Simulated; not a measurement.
# What LDA and B3LYP cost for AuF3

AuF3 (SMILES [F][Au]([F])[F]) has 4 atoms, and is taken here as neutral and with spin multiplicity 1. A geometry optimisation at the B3LYP-D4/def2-TZVPP level (149 basis functions) needed 5.3 s, on 4 threads of an Intel Xeon Platinum 8488C (Sapphire Rapids).

Neighbour distances at the start: Au–F 1.91 to 1.92 Å. Geometry optimisations, run with an electronic-structure code. Settings: core potential.

| Method | Basis | Energy (hartree) | Dipole (D) | Wall time | Hardware |
| --- | --- | --- | --- | --- | --- |
| LDA | def2-SVP (74 functions) | −432.82008 | 1.42 | 9.4 s | 2 threads, Arm Neoverse V1 |
| r²SCAN-D4 | def2-TZVPP (149 functions) | −435.24225 | 2.04 | 7.3 s | 4 threads, Intel Xeon Platinum 8488C (Sapphire Rapids) |
| HF | def2-SVP (74 functions) | −432.68686 | 3.28 | 4.7 s | 2 threads, Arm Neoverse V1 |
| B3LYP-D4 | def2-TZVPP (149 functions) | −435.34399 | 2.15 | 5.3 s | 4 threads, Intel Xeon Platinum 8488C (Sapphire Rapids) |
| PBE0-D4 | def2-TZVPP (149 functions) | −434.99924 | 2.21 | 5.4 s | 4 threads, Arm Neoverse V2 |

No ratio to LDA/def2-SVP is drawn for r²SCAN-D4/def2-TZVPP, B3LYP-D4/def2-TZVPP or PBE0-D4/def2-TZVPP, since the runs differ in hardware and settings.

The B3LYP-D4/def2-TZVPP run was launched with `dft run input.yaml --threads 4 --pin off --max-ram 10240MiB --backend cpu --events-out ev --progress --plain --runs-dir out`.

Times are wall-clock times, each measured once on a host shared with other jobs, which makes it rough. The times of the program are those of a development build of December 2026. Unless noted, its times include a search for a lower state from other starts. The results hold for the settings shown, and need not be converged.
